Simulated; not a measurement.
# LiLa4InGe4 at 3 levels of theory: results, times and hardware

The system is a crystal of composition LiLa4InGe4. A relaxation of cell and atoms at the r²SCAN level (10 atoms, 8×6×6 k mesh) finished in 4.1 min, on 4 threads of an Intel Xeon Platinum 8259CL (Cascade Lake). Every run below took under five minutes.

Starting cell: 10 atoms, space group P4/m, edges of 4.402, 7.690 and 7.690 Å, angles of 90°, 26.03 Å³ per atom. Relaxations of cell and atoms, run with an electronic-structure code. Settings: an 8×6×6 k mesh; no spin polarisation. Each one ran with 4 threads of an Intel Xeon Platinum 8259CL (Cascade Lake).

| Method | Basis | Relaxed volume (Å³/atom) | Gap (eV) | Wall time |
| --- | --- | --- | --- | --- |
| PBE | PAW, 420 eV | 26.11 | none | 2.1 min |
| PBEsol | PAW, 420 eV | 24.93 | none | 1.9 min |
| r²SCAN | PAW, 500 eV | 26.09 | none | 4.1 min |

No ratio to PBE is drawn for r²SCAN, since the runs differ in settings.

The r²SCAN run was launched with `dft run input.yaml --threads 4 --pin off --max-ram 10240MiB --backend cpu --events-out ev --progress --plain --runs-dir out`.

Times are wall-clock times, each measured once on a shared host, where other jobs can slow it. The times of the program are those of a development build of December 2026. The results hold for the settings shown, and need not be converged.
